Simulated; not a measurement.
# How long does CCSD(T) take for C2H6AlClO?

C2H6AlClO has 11 atoms, and is taken here as neutral and with spin multiplicity 1. A run at the CCSD(T)/def2-TZVPP level (261 basis functions) finished in 2.8 min, on 4 threads of an Arm Neoverse V2. Every run below took under five minutes.

Neighbour distances include: Al–Cl 2.22 Å, Al–C 1.97 to 2.03 Å, C–O 1.29 Å, Al–H 1.58 Å. Single points, computed with an electronic-structure code. Each run used 4 threads of an Arm Neoverse V2.

| Method | Basis | Energy (hartree) | Correlation energy (hartree) | HOMO–LUMO gap (eV) | Dipole (D) | Wall time | Notes |
| --- | --- | --- | --- | --- | --- | --- | --- |
| LDA | def2-TZVPP (261 functions) | −853.93757 | – | 2.80 | – | 1.4 s |  |
| BLYP-D4 | def2-TZVPP (261 functions) | −857.73843 | – | 2.96 | – | 2.4 s |  |
| B97M-V | def2-TZVPP (261 functions) | −857.58149 | – | 3.55 | – | 11 s |  |
| r²SCAN-D4 | def2-TZVPP (261 functions) | −857.63554 | – | 3.42 | 3.31 | 5.5 s | also forces |
| HSE06-D4 | def2-TZVPP (261 functions) | −857.31271 | – | 4.44 | – | 3.7 s |  |
| PBE0-D4 | def2-TZVPP (261 functions) | −857.33513 | – | 5.23 | – | 3.3 s |  |
| r²SCANh-D4 | def2-TZVPP (261 functions) | −857.62331 | – | 4.27 | – | 6.0 s |  |
| PBE-QIDH | def2-TZVPP (261 functions) | −857.13333 | – | – | – | 6.0 s | 13 frozen orbitals |
| MP2 | def2-QZVPP (491 functions) | −856.55031 | −0.91303 | – | – | 23 s | 13 frozen orbitals |
| RPA@PBE | def2-TZVPP (261 functions) | −856.96479 | −1.42283 | – | – | 7.0 s | 13 frozen orbitals |
| CCSD(T) | def2-TZVPP (261 functions) | −856.54514 | −0.93507 | – | – | 2.8 min | 13 frozen orbitals |

With matching settings and hardware, PBE-QIDH/def2-TZVPP took about 4.3 times as long as LDA/def2-TZVPP, RPA@PBE/def2-TZVPP about 5.0 times and CCSD(T)/def2-TZVPP about 120 times. No ratio to LDA/def2-TZVPP is drawn for r²SCAN-D4/def2-TZVPP or MP2/def2-QZVPP, since the runs differ in settings.

The CCSD(T)/def2-TZVPP run was launched with `dft run in.yaml --threads 4 --pin off --events-out ev --progress --plain --max-ram 10444MiB`.

Times are wall-clock times, each measured once on a host shared with other jobs, which makes it rough. The times of the program are those of a development build of December 2026. Unless noted, its times include a search for a lower state from other starts. Results belong to these settings; their convergence is not shown here.
